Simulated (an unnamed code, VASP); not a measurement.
# The cost of calculations on Sr3MoP4

The system is a crystal of composition Sr3MoP4. A relaxation of cell and atoms at the r²SCAN+rVV10 level (8 atoms, 4×4×4 k mesh) took 38 min in VASP, with 1 MPI rank on an AMD EPYC (Zen 5).

Starting cell: 8 atoms, space group I-43m, edges of 6.364 Å, angles of 109.5°, 24.80 Å³ per atom. Relaxation of cell and atoms, run with VASP 6.6.1. Settings: plane waves to 550 eV with PAW (Mo_sv, P, Sr_sv); a 4×4×4 k mesh; no spin polarisation. r²SCAN+rVV10 took 38 min with 1 MPI rank on an AMD EPYC (Zen 5). Result: relaxed volume 25.66 Å³/atom, gap 0.10 eV.

The time of r²SCAN+rVV10 includes a first relaxation with PBE, which took 6.0 min.

Starting cell: 8 atoms, space group I-43m, edges of 7.059 Å, angles of 109.5°, 33.85 Å³ per atom. Relaxation of cell and atoms, computed with the unnamed code. Further output: fields on a grid. Settings: plane waves to 420 eV with PAW; a 4×4×4 k mesh; no spin polarisation; PBEsol. Result: relaxed volume 24.80 Å³/atom, no gap.

Each step of the r²SCAN+rVV10 run was launched with `mpirun -np 1 vasp_std > vasp.out`.

Each time is the wall time of a single run on a shared host, where other jobs can slow it. The unnamed code was a development build of December 2026. Gaps are read on the k mesh, which can miss the band edges. Results belong to these settings; their convergence is not shown here.
